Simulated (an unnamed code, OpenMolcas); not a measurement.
# The cost of calculations on B2H3Cl

B2H3Cl (SMILES BBCl) has 6 atoms, and is taken here as neutral and with spin multiplicity 1. A run at the CCSD(T)/def2-TZVPP level (146 basis functions) needed 9.0 s in the unnamed code, on 2 threads of an Arm Neoverse V1.

Neighbour distances: B–Cl 1.75 Å, B–B 1.65 Å, B–H 1.20 Å. Single points, computed with the unnamed code. Each run used 2 threads of an Arm Neoverse V1.

| Method | Basis | Energy (hartree) | Correlation energy (hartree) | HOMO–LUMO gap (eV) | Dipole (D) | Wall time | Notes |
| --- | --- | --- | --- | --- | --- | --- | --- |
| BLYP-D4 | def2-TZVPP (146 functions) | −511.68877 | – | 3.72 | – | 1.2 s |  |
| revPBE-D4 | def2-TZVPP (146 functions) | −511.62533 | – | 3.73 | – | 1.1 s |  |
| B97M-V | def2-TZVPP (146 functions) | −511.61939 | – | 4.30 | – | 4.4 s |  |
| r²SCAN-D4 | def2-TZVPP (146 functions) | −511.64580 | – | 4.31 | 0.75 | 2.4 s | also forces |
| HSE06-D4 | def2-TZVPP (146 functions) | −511.47646 | – | 5.22 | – | 1.6 s |  |
| LC-ωPBE | def2-TZVPP (146 functions) | −511.54370 | – | 11.14 | – | 1.4 s |  |
| PBE0-D4 | def2-TZVPP (146 functions) | −511.48855 | – | 6.01 | – | 1.4 s |  |
| B2PLYP | def2-TZVPP (146 functions) | −511.52976 | – | – | – | 2.2 s | 7 frozen orbitals |
| MP2 | def2-QZVPP (274 functions) | −511.07048 | −0.41649 | – | – | 6.0 s | 7 frozen orbitals |
| RPA@PBE | def2-TZVPP (146 functions) | −511.30519 | −0.69760 | – | – | 2.1 s | 7 frozen orbitals |
| CCSD(T) | def2-TZVPP (146 functions) | −511.08311 | −0.44425 | – | – | 9.0 s | 7 frozen orbitals |

With matching settings and hardware, B2PLYP/def2-TZVPP took about 1.8 times as long as BLYP-D4/def2-TZVPP, RPA@PBE/def2-TZVPP about 1.8 times and CCSD(T)/def2-TZVPP about 7.5 times. No ratio to BLYP-D4/def2-TZVPP is drawn for r²SCAN-D4/def2-TZVPP or MP2/def2-QZVPP, since the runs differ in settings.

Another geometry was used too. Neighbour distances: B–Cl 1.71 Å, B–B 1.64 Å, B–H 1.17 to 1.18 Å. Single points, computed with OpenMolcas 26.06. Each run used 1 thread of an Arm Neoverse V2.

| Method | Basis | Energy (hartree) | Correlation energy (hartree) | HOMO–LUMO gap (eV) | Dipole (D) | Notes |
| --- | --- | --- | --- | --- | --- | --- |
| TPSS | 3-21G (37 functions) | −509.20778 | – | 4.09 | 1.05 | also forces |
| HF | def2-SVP (61 functions) | −510.42250 | – | 12.97 | 0.83 | also forces |
| B3LYP | def2-SVP (61 functions) | −511.52243 | – | 5.53 | 0.42 | also forces |
| MP2 | cc-pVDZ (61 functions) | −510.90759 | −0.29440 | – | – | 7 frozen orbitals |

The CCSD(T)/def2-TZVPP run was launched with `dft run in.yaml --threads 2 --pin off --events-out ev --progress --plain --max-ram 4352MiB`.

Each time is the wall time of a single run on a shared host, where other jobs can slow it. The unnamed code was a development build of December 2026, and later builds may differ in speed. Unless noted, its times include a search for a lower state from other starts. The results hold for the settings shown, and need not be converged.
